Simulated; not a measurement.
# How long does CCSD(T) take for C4H12OSi?

C4H12OSi (SMILES CCC[SiH](C)O) has 18 atoms, and is taken here as neutral and with spin multiplicity 1. A run at the CCSD(T)/def2-SVP level (148 basis functions) took 30 s, on 4 threads of an Arm Neoverse V1.

Neighbour distances include: Si–O 1.68 Å, Si–C 1.87 to 1.89 Å, C–C 1.53 to 1.54 Å, Si–H 1.50 Å. Single points, run with an electronic-structure code. Each one ran with 4 threads of an Arm Neoverse V1.

| Method | Basis | Energy (hartree) | Correlation energy (hartree) | Wall time | Notes |
| --- | --- | --- | --- | --- | --- |
| MP2 | def2-TZVPP (365 functions) | −523.50735 | −1.07889 | 12 s | 10 frozen orbitals |
| CCSD(T) | def2-SVP (148 functions) | −523.02551 | −0.97203 | 30 s | 10 frozen orbitals |

No ratio is drawn from the two times, since the runs differ in settings.

Another geometry was used too. Neighbour distances include: Si–O 1.63 Å, Si–C 1.90 Å, C–C 1.52 to 1.53 Å, Si–H 1.47 Å. Single point, run with an electronic-structure code. Settings: def2-SVP (148 functions); no search from other starts. r²SCAN-D4 took 2.1 s on 4 threads of an Arm Neoverse V1. Result: energy −523.99210 hartree.

The CCSD(T)/def2-SVP run was launched with `dft run input.yaml --threads 4 --pin off --max-ram 7830MiB --events-out events.jsonl --progress --plain --runs-dir runs`.

Each time is the wall time of a single run on a shared host, where other jobs can slow it. The times of the program are those of a development build of December 2026. Unless noted, its times include a search for a lower state from other starts. Results belong to these settings; their convergence is not shown here.
